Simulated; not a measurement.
# The cost of calculations on CH7NSSi3

CH7NSSi3 (SMILES N#C[Si]([SiH3])([SiH3])S) has 13 atoms, and is taken here as neutral and with spin multiplicity 1. A run at the CCSD(T)/def2-SVP level (135 basis functions) finished in 42 s, on 2 threads of an AMD EPYC (Zen 3). Every run below took under a minute.

Neighbour distances include: Si–S 2.16 Å, Si–Si 2.35 Å, Si–C 1.87 Å, C–N 1.16 Å. Single points, computed with an electronic-structure code. Hardware for each run: 2 threads of an AMD EPYC (Zen 3).
- PBE0 (def2-SVPD, 195 functions; also forces): 23 s; energy −1362.67832 hartree, HOMO–LUMO gap 6.44 eV, dipole 3.51 D
- MP2 (def2-TZVPP, 328 functions; 22 frozen orbitals): 34 s; energy −1361.71440 hartree, correlation energy −0.88323 hartree
- CCSD(T) (def2-SVP, 135 functions; 22 frozen orbitals): 42 s; energy −1361.08134 hartree, correlation energy −0.80786 hartree

No ratio to PBE0/def2-SVPD is drawn for MP2/def2-TZVPP or CCSD(T)/def2-SVP, since the runs differ in settings.

Another geometry was used too. Neighbour distances include: Si–S 2.20 Å, Si–Si 2.33 to 2.34 Å, Si–C 1.88 Å, C–N 1.15 Å. Single point, computed with an electronic-structure code. Settings: def2-SVP (135 functions); no search from other starts. r²SCAN-D4 took 7.5 s on 2 threads of an AMD EPYC (Zen 3). Result: energy −1363.11554 hartree, HOMO–LUMO gap 4.52 eV.

The CCSD(T)/def2-SVP run was launched with `dft run input.yaml --threads 2 --pin off --max-ram 5220MiB --events-out events.jsonl --progress --plain --runs-dir runs`.

Each time is the wall time of a single run on a host shared with other jobs, which makes it rough. The program was a development build of December 2026, and later builds may differ in speed. Unless noted, its times include a search for a lower state from other starts. The results hold for the settings shown, and need not be converged.
